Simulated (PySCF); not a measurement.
# The cost of calculations on C6H7O

C6H7O (SMILES C#CC(C)=C(C)[O-]) has 14 atoms, and is taken here with a charge of −1 and with spin multiplicity 1. An NMR calculation at the PBE0/pcSseg-1 level (154 basis functions) took 20 s in PySCF, on 1 thread of an Arm Neoverse V1. Every run below took under a minute.

Neighbour distances: C–O 1.26 Å, C–C 1.21 to 1.54 Å, C–H 1.05 to 1.10 Å. NMR calculations, run with PySCF 2.14.0 (with in-house routines). Settings: pcSseg-1 (154 functions); density fitting. Each one ran with 1 thread of an Arm Neoverse V1.

| Method | Mean C shielding (ppm) | Mean H shielding (ppm) | HOMO–LUMO gap (eV) | Wall time | Notes |
| --- | --- | --- | --- | --- | --- |
| CAM-B3LYP | 104.7 | 29.86 | 7.77 | 19 s |  |
| PBE0 | 107.8 | 29.75 | 5.62 | 20 s | also field gradients and fields on a grid |

No cost ratio is given, since the runs differ in settings.

Each time is the wall time of a single run on a shared host, where other jobs can slow it. Results belong to these settings; their convergence is not shown here.
